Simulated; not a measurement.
# The cost of calculations on C2H4LiSi

C2H4LiSi (SMILES [Li][SiH]C=C) has 8 atoms, and is taken here as neutral and with spin multiplicity 2. A run at the CCSD(T)/def2-SVP level (75 basis functions) took 11 s, on 1 thread of an Arm Neoverse V1. Every run below took under a minute.

Neighbour distances include: Si–C 1.86 Å, Li–Si 2.41 Å, C–C 1.36 Å, Si–H 1.52 Å. Single points, computed with an electronic-structure code. Settings: unrestricted. Hardware for each run: 1 thread of an Arm Neoverse V1.
- PBE0 (def2-TZVPD, 170 functions; also forces): 12 s; energy −375.35826 hartree, dipole 6.86 D
- MP2 (def2-TZVPP, 179 functions; 7 frozen orbitals): 9.9 s; energy −374.88337 hartree, correlation energy −0.45671 hartree
- CCSD(T) (def2-SVP, 75 functions; 7 frozen orbitals): 11 s; energy −374.64155 hartree, correlation energy −0.40846 hartree

No ratio to PBE0/def2-TZVPD is drawn for MP2/def2-TZVPP or CCSD(T)/def2-SVP, since the runs differ in settings. ⟨S²⟩ of the unrestricted determinant reaches 0.95, against 0.75 for a pure spin state.

Another geometry was used too. Neighbour distances include: Si–C 1.86 Å, Li–Si 2.41 Å, C–C 1.34 Å, Si–H 1.48 Å. Single point, computed with an electronic-structure code. Settings: def2-SVP (75 functions); unrestricted; no search from other starts. r²SCAN-D4 took 4.8 s on 1 thread of an Arm Neoverse V1. Result: energy −375.31631 hartree.

The CCSD(T)/def2-SVP run was launched with `dft run input.yaml --threads 1 --pin off --max-ram 2610MiB --events-out events.jsonl --progress --plain --runs-dir runs`.

Each time is the wall time of a single run on a host shared with other jobs, which makes it rough. The times of the program are those of a development build of December 2026. Unless noted, its times include a search for a lower state from other starts. The results hold for the settings shown, and need not be converged.
